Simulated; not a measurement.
How long does r²SCAN take for Ti8CN6?

The system is a supercell of composition Ti8CN6. A run at the r²SCAN level (15 atoms, 4×4×4 k mesh) finished in 13 s, on 4 threads of an Intel Xeon 6975P-C (Granite Rapids). Every run below took under a minute.

Cell: 15 atoms, edges of 6.006 Å, angles of 60°, 10.21 Å³ per atom. Single points with forces, run with an electronic-structure code. Settings: a 4×4×4 k mesh; no spin polarisation. Each run used 4 threads of an Intel Xeon 6975P-C (Granite Rapids).

Method  Basis                         Gap (eV)  Largest force (eV/Å)  Wall time
LDA     PAW (an earlier set), 420 eV  none      0.339                 7.6 s
PBEsol  PAW (an earlier set), 420 eV  none      0.188                 5.7 s
r²SCAN  PAW (an earlier set), 500 eV  none      0.047                 13 s

No ratio to LDA is drawn for r²SCAN, since the runs differ in settings.

The r²SCAN run was launched with:
    dft run input.yaml --threads 4 --pin off --max-ram 9420MiB --backend cpu --events-out ev --progress --plain --runs-dir out

Times are wall-clock times, each measured once on a shared host, where other jobs can slow it. The times of the program are those of a development build of December 2026. The results hold for the settings shown, and need not be converged.
